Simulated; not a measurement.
# Cr2B2 at 10 levels of theory: results, times and hardware

Cr2B2 has 4 atoms, and is taken here as neutral and with spin multiplicity 1. A run at the RPA@PBE/def2-TZVP level (152 basis functions) took 11 s, on 4 threads of an Arm Neoverse V1, building on an earlier run.

Neighbour distances: Cr–Cr 1.86 Å, Cr–B 1.96 Å, B–B 1.60 Å. Single points, computed with an electronic-structure code. Each one ran with 4 threads of an Arm Neoverse V1.

| Method | Basis | Energy (hartree) | Correlation energy (hartree) | HOMO–LUMO gap (eV) | Dipole (D) | Wall time | Notes |
| --- | --- | --- | --- | --- | --- | --- | --- |
| BLYP-D4 | def2-TZVP (152 functions) | −2138.54706 | – | 0.19 | – | 3.2 s | no search from other starts; started from an earlier run |
| PBE-D4 | def2-TZVP (152 functions) | −2137.94710 | – | 0.20 | – | 1.9 s | no search from other starts; started from an earlier run |
| r²SCAN-D4 | def2-TZVP (152 functions) | −2138.33097 | – | 0.30 | 2.96 | 7.0 s | no search from other starts; started from an earlier run; also forces |
| HF | STO-3G (46 functions) | −2112.73609 | – | 7.71 | – | 0.55 s | no search from other starts |
| B3LYP-D4 | def2-TZVP (152 functions) | −2138.40305 | – | 1.66 | – | 10 s | no search from other starts; started from an earlier run |
| PBE0-D4 | def2-TZVP (152 functions) | −2137.82951 | – | 2.17 | – | 7.5 s | no search from other starts; started from an earlier run |
| ωB97M-V | def2-TZVP (152 functions) | −2138.14235 | – | 6.76 | – | 44 s | no search from other starts; started from an earlier run |
| B2GP-PLYP | 6-31G* (96 functions) | −2137.44803 | – | – | – | 92 s | 12 frozen orbitals; unrestricted; density fitting |
| MP2 | def2-TZVP (152 functions) | −2136.56735 | −1.21874 | – | – | 16 s | 12 frozen orbitals; no search from other starts; started from an earlier run |
| RPA@PBE | def2-TZVP (152 functions) | −2137.16108 | −2.13664 | – | – | 11 s | 12 frozen orbitals; no search from other starts; started from an earlier run |

No ratio to PBE-D4/def2-TZVP is drawn for the higher levels, because of different settings or a start from an earlier run. ⟨S²⟩ of the unrestricted determinant reaches 4.23, against 0.00 for a pure spin state.

The RPA@PBE/def2-TZVP run was launched with `dft run in.yaml --threads 4 --pin off --events-out ev --progress --plain --max-ram 3916MiB`.

Times are wall-clock times, each measured once on a shared host, where other jobs can slow it. The times of the program are those of a development build of December 2026. Unless noted, its times include a search for a lower state from other starts. Results belong to these settings; their convergence is not shown here.
